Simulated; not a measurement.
ScAl3N4: results and run times by method

The system is a crystal of composition ScAl3N4. A relaxation of cell and atoms at the r²SCAN level (16 atoms, 4×4×5 k mesh) took 1.9 min, on 4 threads of an Intel Xeon Platinum 8259CL (Cascade Lake). Every run below took under five minutes.

Starting cell: 16 atoms, space group Cmc2_1, edges of 6.400, 6.400 and 5.000 Å, angles of 90°, 90° and 120°, 11.09 Å³ per atom. Relaxations of cell and atoms, run with an electronic-structure code. Settings: a 4×4×5 k mesh; no spin polarisation.

Method  Basis        Relaxed volume (Å³/atom)  Gap (eV)  Wall time  Hardware
LDA     PAW, 420 eV  10.99                     3.59      42 s       4 threads, Intel Xeon Platinum 8259CL (Cascade Lake)
PBE     PAW, 420 eV  11.52                     3.71      41 s       4 threads, Intel Xeon Platinum 8488C (Sapphire Rapids)
r²SCAN  PAW, 500 eV  11.28                     4.15      1.9 min    4 threads, Intel Xeon Platinum 8259CL (Cascade Lake)

No ratio to PBE is drawn for r²SCAN, since the runs differ in hardware and settings.

The r²SCAN run was launched with:
    dft run input.yaml --threads 4 --pin off --max-ram 12288MiB --backend cpu --events-out ev --progress --plain --runs-dir out

Times are wall-clock times, each measured once on a host shared with other jobs, which makes it rough. The program was a development build of December 2026, and later builds may differ in speed. Gaps are read on the k mesh, which can miss the band edges. The results hold for the settings shown, and need not be converged.
